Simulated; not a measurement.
SrIn15O23 at 3 levels of theory: results, times and hardware

The system is a supercell of composition SrIn15O23. A run at the HSE06 level (39 atoms, 1×1×1 shifted k mesh) finished in 85 s, on 8 threads of an Intel Xeon Platinum 8488C (Sapphire Rapids), building on an earlier run. Every run below took under five minutes.

Cell: 39 atoms, edges of 8.910 Å, angles of 109.5°, 13.96 Å³ per atom. Single points with forces, run with an electronic-structure code. Settings: a 1×1×1 shifted k mesh; spin-polarised; total moment held. Each run used 8 threads of an Intel Xeon Platinum 8488C (Sapphire Rapids).

Method  Basis                         Gap (eV)  Largest force (eV/Å)  Net moment (μB)  Wall time  Notes
PBE     PAW (an earlier set), 550 eV  0.60      0.023                 1.00             9.7 s
r²SCAN  PAW (an earlier set), 500 eV  0.93      0.199                 1.00             12 s
HSE06   PAW (an earlier set), 420 eV  1.44      0.273                 1.00             85 s       started from an earlier run; also populations, field gradients and analysis of states

No ratio to PBE is drawn for r²SCAN or HSE06, since the runs differ in settings.

The HSE06 run was launched with:
    dft run input.yaml --threads 8 --pin off --max-ram 19783MiB --backend cpu --events-out ev --progress --plain --runs-dir out

Each time is the wall time of a single run on a shared host, where other jobs can slow it. The program was a development build of December 2026, and later builds may differ in speed. With spin, its times can include a search for a lower state. Gaps lie between the cell's highest filled and lowest empty level on the k mesh. The 1×1×1 mesh is coarse, and a denser one would cost more. The results hold for the settings shown, and need not be converged.
